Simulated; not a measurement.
How long does CCSD(T) take for Au2Cl2?

Au2Cl2 has 4 atoms, and is taken here as neutral and with spin multiplicity 1. A run at the CCSD(T)/def2-TZVP level (154 basis functions) took 55 s, on 4 threads of an Arm Neoverse V2, building on an earlier run. Every run below took under a minute.

Neighbour distances: Au–Au 2.79 Å, Au–Cl 2.52 Å. Single points, run with an electronic-structure code. Settings: def2-TZVP (154 functions); no search from other starts; core potential; started from an earlier run. Each run used 4 threads of an Arm Neoverse V2.

Method        Energy (hartree)  Correlation energy (hartree)  HOMO–LUMO gap (eV)  Wall time  Notes
PBE-D4        −1191.67002       –                             1.80                1.1 s
B97M-V        −1191.69498       –                             2.21                5.0 s
r²SCAN-D4     −1192.01111       –                             2.12                3.7 s      also forces
CAM-B3LYP-D4  −1191.89428       –                             6.16                2.2 s
PBE0-D4       −1191.64813       –                             3.91                1.8 s
ωB97X-V       −1191.74960       –                             8.20                5.5 s
PBE-QIDH      −1191.09444       –                             –                   3.4 s      10 frozen orbitals
RPA@PBE       −1190.27900       −1.68909                      –                   2.8 s      10 frozen orbitals
CCSD(T)       −1189.88943       −1.20957                      –                   55 s       10 frozen orbitals

No ratio to PBE-D4 is drawn for the higher levels, because of different settings or a start from an earlier run.

The CCSD(T) run was launched with:
    dft run in.yaml --threads 4 --pin off --events-out ev --progress --plain --max-ram 3916MiB

Each time is the wall time of a single run on a host shared with other jobs, which makes it rough. The times of the program are those of a development build of December 2026. The results hold for the settings shown, and need not be converged.
